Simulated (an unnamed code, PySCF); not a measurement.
# What PBE and PBE0 cost for C5H3N3S

C5H3N3S (SMILES N#CC=Cc1cnsn1) has 12 atoms, and is taken here as neutral and with spin multiplicity 1. An NMR calculation at the PBE0/pcSseg-1 level (175 basis functions) finished in 19 s in PySCF, on 1 thread of an Arm Neoverse V2.

Neighbour distances: N–S 1.61 to 1.63 Å, C–N 1.15 to 1.33 Å, C–C 1.34 to 1.44 Å, C–H 1.07 to 1.08 Å. NMR calculations, run with PySCF 2.14.0 (with in-house routines). Settings: density fitting. Hardware for each run: 1 thread of an Arm Neoverse V2.

| Method | Basis | Mean C shielding (ppm) | Mean H shielding (ppm) | HOMO–LUMO gap (eV) | Wall time | Notes |
| --- | --- | --- | --- | --- | --- | --- |
| PBE | Sadlej pVTZ (251 functions) | 62.0 | 23.59 | 3.29 | 73 s | also field gradients and a triplet excitation |
| PBE0 | pcSseg-1 (175 functions) | 48.4 | 23.73 | 5.11 | 19 s |  |

No ratio is drawn from the two times, since the runs differ in settings.

Neighbour distances: N–S 1.61 to 1.63 Å, C–N 1.15 to 1.33 Å, C–C 1.34 to 1.44 Å, C–H 1.07 to 1.08 Å. Single point, run with the unnamed code. Settings: def2-SVP (145 functions); no search from other starts. r²SCAN-D4 result: energy −754.11215 hartree.

The r²SCAN-D4/def2-SVP run was launched with `dft run input.yaml --threads 4 --pin off --max-ram 7830MiB --events-out events.jsonl --progress --plain --runs-dir runs`.

Times are wall-clock times, each measured once on a host shared with other jobs, which makes it rough. The unnamed code was a development build of December 2026. Results belong to these settings; their convergence is not shown here.
